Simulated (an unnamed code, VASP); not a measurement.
# MgS: results and run times by method

The system is a crystal of composition MgS. A relaxation of cell and atoms at the r²SCAN+rVV10 level (4 atoms, 10×10×10 k mesh) needed 77 s in the unnamed code, on 2 threads of an AMD EPYC 7R13 (Zen 3).

Starting cell: 4 atoms, space group I4/mmm, edges of 7.968 Å, angles of 154.2°, 154.2° and 36.8°, 23.96 Å³ per atom. Relaxation of cell and atoms, run with the unnamed code. Settings: plane waves to 500 eV with PAW; a 10×10×10 k mesh; no spin polarisation. r²SCAN+rVV10 took 77 s on 2 threads of an AMD EPYC 7R13 (Zen 3). Result: relaxed volume 21.93 Å³/atom, gap 3.55 eV.

Another cell: 4 atoms, space group I4/mmm, edges of 3.698, 3.698 and 5.156 Å, angles of 90°, 17.63 Å³ per atom. Single point with forces and stress, run with VASP 6.6.1. Settings: plane waves to 520 eV with PAW (Mg, S); an 8×8×6 k mesh; no spin polarisation. PBEsol result: gap 2.63 eV, pressure −1.2 GPa.

The r²SCAN+rVV10 run was launched with `dft run input.yaml --threads 2 --pin off --max-ram 20275MiB --backend cpu --events-out ev --progress --plain --runs-dir out`.

Times are wall-clock times, each measured once on a shared host, where other jobs can slow it. The times of the unnamed code are those of a development build of December 2026. Gaps are read on the k mesh, which can miss the band edges. The results hold for the settings shown, and need not be converged.
